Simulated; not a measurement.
# CHLiOSi: results and run times by method

CHLiOSi (SMILES [Li-]1[O+]2C=[Si]12) has 5 atoms, and is taken here as neutral and with spin multiplicity 1. A run at the r²SCAN-D4/def2-SVP level (60 basis functions) needed 0.82 s, on 1 thread of an Intel Xeon 6975P-C (Granite Rapids).

Neighbour distances include: Si–O 1.70 Å, Si–C 1.82 Å, Li–Si 2.46 Å, C–O 1.55 Å. Single points, computed with an electronic-structure code. Each run used 1 thread of an Intel Xeon 6975P-C (Granite Rapids).
- r²SCAN-D4 (def2-SVP, 60 functions; no search from other starts): 0.82 s; energy −410.56713 hartree, HOMO–LUMO gap 1.54 eV
- HF (STO-3G, 25 functions): 0.10 s; energy −404.64189 hartree

No cost ratio is given, since the runs differ in settings.

The r²SCAN-D4/def2-SVP run was launched with `dft run input.yaml --threads 1 --pin off --max-ram 2610MiB --events-out events.jsonl --progress --plain --runs-dir runs`.

Times are wall-clock times, each measured once on a host shared with other jobs, which makes it rough. The times of the program are those of a development build of December 2026. Unless noted, its times include a search for a lower state from other starts. Results belong to these settings; their convergence is not shown here.
